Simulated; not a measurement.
How long does HSE06 take for CsGdS2?

The system is a crystal of composition CsGdS2. A run at the HSE06 level (4 atoms, 4×4×4 k mesh) took 63 s, on 4 threads of an Arm Neoverse V2, building on an earlier run. Every run below took under five minutes.

Starting cell: 4 atoms, space group R-3m, edges of 8.054 Å, angles of 30.4°, 29.71 Å³ per atom. Relaxations of cell and atoms, computed with an electronic-structure code. Further output: populations. Settings: a 6×6×6 k mesh; spin-polarised.

Method    Basis        Relaxed volume (Å³/atom)  Gap (eV)  Net moment (μB)  Wall time  Hardware                                                Notes
PBE+U     PAW, 420 eV  30.11                     1.95      7.00             4.4 s      8 threads, AMD EPYC 9R45 (Zen 5)                        U = 6 eV on Gd
PBEsol+U  PAW, 420 eV  28.65                     1.73      7.00             5.0 s      8 threads, AMD EPYC 9R45 (Zen 5)                        U = 6 eV on Gd
r²SCAN    PAW, 500 eV  29.77                     2.26      7.00             18 s       8 threads, Intel Xeon Platinum 8488C (Sapphire Rapids)

No ratio to PBE+U is drawn for r²SCAN, since the runs differ in hardware and settings.

Another cell: 4 atoms, space group R-3m, edges of 8.344 Å, angles of 28.6°, 29.41 Å³ per atom. Single points with forces, stress and populations, computed with an electronic-structure code. Settings: plane waves to 420 eV with PAW.

Method  k mesh  Gap (eV)  Pressure (GPa)  Largest force (eV/Å)  Net moment (μB)  Wall time  Hardware                                        Notes
PBE+U   6×6×6   none      2.0             0.038                 –                3.9 s      4 threads, Intel Xeon 6975P-C (Granite Rapids)  U = 6 eV on Gd; no spin polarisation
HSE06   4×4×4   2.81      0.6             0.065                 7.00             63 s       4 threads, Arm Neoverse V2                      spin-polarised; started from an earlier run; also DOS and fields on a grid

No ratio is drawn from the two times, since the runs differ in hardware and settings.

The HSE06 run was launched with:
    dft run input.yaml --threads 4 --pin off --max-ram 6144MiB --backend cpu --events-out ev --progress --plain --runs-dir out

Each time is the wall time of a single run on a shared host, where other jobs can slow it. The program was a development build of December 2026, and later builds may differ in speed. With spin, its times can include a search for a lower state. Gaps are read on the k mesh, which can miss the band edges. Some runs may not have reached the lowest state. Results belong to these settings; their convergence is not shown here.
